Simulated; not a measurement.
# Timings for C3H3BF2: r²SCAN, CCSD(T) and more

C3H3BF2 (SMILES C=C=CB(F)F) has 9 atoms, and is taken here as neutral and with spin multiplicity 1. A run at the CCSD(T)/def2-SVP level (99 basis functions) needed 11 s, on 2 threads of an Intel Xeon at 2.7 GHz. Every run below took under a minute.

Neighbour distances: B–F 1.33 to 1.34 Å, C–C 1.31 to 1.33 Å, B–C 1.55 Å, C–H 1.10 to 1.11 Å. Single points, run with an electronic-structure code. Each one ran with 2 threads of an Intel Xeon at 2.7 GHz.
- MP2 (def2-TZVPP, 228 functions; 6 frozen orbitals): 5.4 s; energy −340.18566 hartree, correlation energy −1.04935 hartree
- CCSD(T) (def2-SVP, 99 functions; 6 frozen orbitals): 11 s; energy −339.61658 hartree, correlation energy −0.88759 hartree

No cost ratio is given, since the runs differ in settings.

Another geometry was used too. Neighbour distances: B–F 1.32 Å, C–C 1.29 to 1.31 Å, B–C 1.54 Å, C–H 1.08 Å. Single point, computed with an electronic-structure code. Settings: def2-SVP (99 functions); no search from other starts. r²SCAN-D4 took 1.2 s on 2 threads of an Intel Xeon at 2.7 GHz. Result: energy −340.30236 hartree.

The CCSD(T)/def2-SVP run was launched with `dft run input.yaml --threads 2 --pin off --max-ram 4350MiB --events-out events.jsonl --progress --plain --runs-dir runs`.

Times are wall-clock times, each measured once on a host shared with other jobs, which makes it rough. The program was a development build of December 2026, and later builds may differ in speed. Unless noted, its times include a search for a lower state from other starts. Results belong to these settings; their convergence is not shown here.
